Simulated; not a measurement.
# How long does CCSD(T) take for CH3ClSn?

CH3ClSn has 6 atoms, and is taken here with a charge of +1 and with spin multiplicity 2. A run at the CCSD(T)/def2-TZVPP level (165 basis functions) finished in 88 s, on 4 threads of an Arm Neoverse V2.

Neighbour distances: Sn–Cl 2.38 Å, Sn–C 2.18 Å, C–H 1.09 Å. Single points, computed with an electronic-structure code. Settings: unrestricted; core potential. Hardware for each run: 4 threads of an Arm Neoverse V2.

| Method | Basis | Energy (hartree) | Correlation energy (hartree) | Wall time | Notes |
| --- | --- | --- | --- | --- | --- |
| PBE-D4 | def2-TZVPP (165 functions) | −713.93364 | – | 1.9 s |  |
| r²SCAN-D4 | def2-TZVPP (165 functions) | −714.19841 | – | 4.0 s |  |
| B3LYP-D4 | def2-TZVPP (165 functions) | −714.27167 | – | 2.4 s |  |
| PBE0-D4 | def2-TZVPP (165 functions) | −713.97843 | – | 2.2 s |  |
| ωB97M-V | def2-TZVPP (165 functions) | −714.07019 | – | 7.0 s |  |
| B2PLYP | def2-TZVPP (165 functions) | −713.79350 | – | 3.9 s | 10 frozen orbitals |
| MP2 | def2-QZVPP (299 functions) | −713.14901 | −0.87783 | 17 s | 10 frozen orbitals |
| CCSD(T) | def2-TZVPP (165 functions) | −712.94428 | −0.68999 | 88 s | 10 frozen orbitals |

No ratio to PBE-D4/def2-TZVPP is drawn for the higher levels, because of different settings or searches for a lower state.

The CCSD(T)/def2-TZVPP run was launched with `dft run in.yaml --threads 4 --pin off --events-out ev --progress --plain --max-ram 10444MiB`.

Times are wall-clock times, each measured once on a shared host, where other jobs can slow it. The program was a development build of December 2026, and later builds may differ in speed. Unless noted, its times include a search for a lower state from other starts. Results belong to these settings; their convergence is not shown here.
